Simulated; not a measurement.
# How long does PBE0 take for C4H5BCl2S?

C4H5BCl2S (SMILES ClB(Cl)C1=CCCS1) has 13 atoms, and is taken here as neutral and with spin multiplicity 3, which need not be its ground state. A run at the PBE0/def2-SVPD level (221 basis functions) took 12 s, on 4 threads of an Arm Neoverse V1. Every run below took under a minute.

Neighbour distances include: C–S 1.78 to 1.84 Å, B–Cl 1.76 Å, C–C 1.36 to 1.53 Å, B–C 1.54 Å. Single point, computed with an electronic-structure code. Settings: def2-SVPD (221 functions); unrestricted. PBE0 took 12 s on 4 threads of an Arm Neoverse V1. Result: energy −1497.69901 hartree.

Another geometry was used too. Neighbour distances include: C–S 1.77 to 1.84 Å, B–Cl 1.72 Å, C–C 1.34 to 1.53 Å, B–C 1.55 Å. Single point, run with an electronic-structure code. Settings: def2-SVP (149 functions); unrestricted; no search from other starts. r²SCAN-D4 took 5.1 s on 4 threads of an Arm Neoverse V1. Result: energy −1498.14058 hartree.

The PBE0/def2-SVPD run was launched with `dft run input.yaml --threads 4 --pin off --max-ram 7830MiB --events-out events.jsonl --progress --plain --runs-dir runs`.

Each time is the wall time of a single run on a host shared with other jobs, which makes it rough. The times of the program are those of a development build of December 2026. Unless noted, its times include a search for a lower state from other starts. The results hold for the settings shown, and need not be converged.
